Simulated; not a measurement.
# How long does r²SCAN take for C3H8Se2Si?

C3H8Se2Si (SMILES [SeH][SiH2][Se]C1CC1) has 14 atoms, and is taken here as neutral and with spin multiplicity 1. A run at the r²SCAN-D4/def2-SVP level (164 basis functions) needed 3.9 s, on 4 threads of an Arm Neoverse V1.

Neighbour distances include: Si–Se 2.27 to 2.29 Å, C–Se 1.95 Å, C–C 1.49 to 1.50 Å, Se–H 1.43 Å. Single points, computed with an electronic-structure code. Each run used 4 threads of an Arm Neoverse V1.

| Method | Basis | Energy (hartree) | Wall time | Notes |
| --- | --- | --- | --- | --- |
| r²SCAN-D4 | def2-SVP (164 functions) | −5210.87269 | 3.9 s | no search from other starts |
| HF | STO-3G (68 functions) | −5149.61827 | 0.42 s |  |

No cost ratio is given, since the runs differ in settings.

The r²SCAN-D4/def2-SVP run was launched with `dft run input.yaml --threads 4 --pin off --max-ram 7830MiB --events-out events.jsonl --progress --plain --runs-dir runs`.

Each time is the wall time of a single run on a shared host, where other jobs can slow it. The program was a development build of December 2026, and later builds may differ in speed. Unless noted, its times include a search for a lower state from other starts. The results hold for the settings shown, and need not be converged.
